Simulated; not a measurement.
# Si62Bi: results and run times by method

The system is a supercell of composition Si62Bi. A run at the HSE06 level (63 atoms, 1×1×1 shifted k mesh) finished in 42 s, on one NVIDIA H100 GPU and 4 threads of an AMD EPYC 7R13 (Zen 3). Every run below took under a minute.

Cell: 63 atoms, edges of 10.866 Å, angles of 90°, 20.36 Å³ per atom. Single point with forces, populations and analysis of states, run with an electronic-structure code. Settings: plane waves to 420 eV with PAW; a 1×1×1 shifted k mesh; spin-polarised; symmetry off. HSE06 took 42 s on one NVIDIA H100 GPU and 4 threads of an AMD EPYC 7R13 (Zen 3). Result: largest force 0.162 eV/Å.

At one k point in this cell, the results of HSE06 may be off.

Starting cell: 63 atoms, edges of 10.866 Å, angles of 90°, 20.36 Å³ per atom. Its atoms' positions may differ from those above. Relaxation of the atoms, computed with an electronic-structure code. Further output: populations. Settings: plane waves to 420 eV with PAW; a 1×1×1 shifted k mesh; spin-polarised; symmetry off. PBEsol took 18 s on one NVIDIA H100 GPU and 4 threads of an AMD EPYC 7R13 (Zen 3). Result: gap 0.03 eV, net moment 1.00 μB.

The HSE06 run was launched with `dft run in.yaml --threads 4 --pin off --max-ram 42750MiB --runs-dir r --events-out ev --progress --plain --backend cuda --devices 0, --max-vram 37GiB`.

Each time is the wall time of a single run on a shared host, where other jobs can slow it. Other jobs may have used the GPU too. The times of the program are those of a development build of December 2026. With spin, its times can include a search for a lower state. Gaps lie between the cell's highest filled and lowest empty level on the k mesh. Some runs may not have reached the lowest state. Results belong to these settings; their convergence is not shown here.
